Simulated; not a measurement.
# What PBE and B3LYP cost for C28H12CoN4

C28H12CoN4 has 45 atoms, and is taken here with a charge of −1 and with spin multiplicity 1. A run at the B3LYP-D4/def2-SVP level (539 basis functions) needed 11 s, on one NVIDIA H100 GPU and 2 threads of an AMD EPYC 7R13 (Zen 3), building on an earlier run. Every run below took under a minute.

Neighbour distances: Co–N 1.98 Å, C–N 1.38 Å, C–C 1.23 to 1.44 Å, C–H 1.08 to 1.09 Å. Single points, computed with an electronic-structure code. Settings: def2-SVP (539 functions); no search from other starts; density fitting; started from an earlier run. Each run used one NVIDIA H100 GPU and 2 threads of an AMD EPYC 7R13 (Zen 3).
- PBE-D4: 8.5 s; energy −2673.11639 hartree, HOMO–LUMO gap 0.64 eV
- r²SCAN-D4: 11 s; energy −2674.09474 hartree, HOMO–LUMO gap 0.76 eV
- B3LYP-D4: 11 s; energy −2674.93257 hartree, HOMO–LUMO gap 1.87 eV
- BHLYP-D4: 12 s; energy −2673.95209 hartree, HOMO–LUMO gap 3.61 eV
- LC-ωPBE: 13 s; energy −2673.55135 hartree, HOMO–LUMO gap 5.56 eV

No ratio to PBE-D4 is drawn for the higher levels, because of a start from an earlier run.

The B3LYP-D4 run was launched with `dft run in.yaml --threads 2 --pin off --events-out ev --progress --plain --max-ram 32768MiB --backend cuda --devices 0, --max-vram 18GiB`.

Times are wall-clock times, each measured once on a host shared with other jobs, which makes it rough. Other jobs may have used the GPU too. The times of the program are those of a development build of December 2026. The results hold for the settings shown, and need not be converged.
